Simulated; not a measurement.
# Timings for Ta2Br10: PBE and r²SCAN

Ta2Br10 has 12 atoms, and is taken here as neutral and with spin multiplicity 1. A run at the r²SCAN-D4/def2-SVP level (384 basis functions) needed 56 s, on 4 threads of an Arm Neoverse V1, building on an earlier run. Every run below took under a minute.

Neighbour distances: Ta–Br 2.44 to 2.76 Å. Single points, computed with an electronic-structure code. Settings: def2-SVP (384 functions); no search from other starts; core potential; started from an earlier run. Each run used 4 threads of an Arm Neoverse V1.

| Method | Energy (hartree) | HOMO–LUMO gap (eV) | Wall time | Notes |
| --- | --- | --- | --- | --- |
| PBE-D4 | −25849.32642 | 2.10 | 21 s |  |
| r²SCAN-D4 | −25853.09241 | 2.39 | 56 s | also forces |

No ratio is drawn from the two times, since the runs differ in settings.

The r²SCAN-D4 run was launched with `dft run in.yaml --threads 4 --pin off --events-out ev --progress --plain --max-ram 6963MiB`.

Each time is the wall time of a single run on a shared host, where other jobs can slow it. The program was a development build of December 2026, and later builds may differ in speed. The results hold for the settings shown, and need not be converged.
